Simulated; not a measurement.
# How long does HSE06 take for Hf31WO64?

The system is a supercell of composition Hf31WO64 with a charge of −1 per cell. A run at the HSE06 level (96 atoms, 1×1×1 shifted k mesh) needed 1.8 min, on one NVIDIA GB200 GPU and 8 threads of an Arm Neoverse V2.

Cell: 96 atoms, edges of 10.192, 10.353 and 10.541 Å, angles of 90°, 99.6° and 90°, 11.42 Å³ per atom. Single point with forces, populations and analysis of states, computed with an electronic-structure code. Settings: plane waves to 420 eV with PAW; a 1×1×1 shifted k mesh; spin-polarised; symmetry off. HSE06 took 1.8 min on one NVIDIA GB200 GPU and 8 threads of an Arm Neoverse V2. Result: gap 1.35 eV, largest force 0.661 eV/Å, net moment 1.00 μB.

The forces show that the atoms are well away from equilibrium.

Starting cell: 96 atoms, edges of 10.192, 10.353 and 10.541 Å, angles of 90°, 99.6° and 90°, 11.42 Å³ per atom. Its atoms' positions may differ from those above. Relaxation of the atoms, computed with an electronic-structure code. Further output: populations. Settings: plane waves to 420 eV with PAW; a 1×1×1 shifted k mesh; spin-polarised; symmetry off. PBEsol took 13 s on one NVIDIA GB200 GPU and 8 threads of an Arm Neoverse V2. Result: gap 0.46 eV, net moment 1.00 μB.

The HSE06 run was launched with `dft run in.yaml --threads 8 --pin off --max-ram 118750MiB --runs-dir r --events-out ev --progress --plain --backend cuda --devices 0, --max-vram 170GiB`.

Times are wall-clock times, each measured once on a host shared with other jobs, which makes it rough. Other jobs may have used the GPU too. The program was a development build of December 2026, and later builds may differ in speed. With spin, its times can include a search for a lower state. Gaps lie between the cell's highest filled and lowest empty level on the k mesh. Results belong to these settings; their convergence is not shown here.
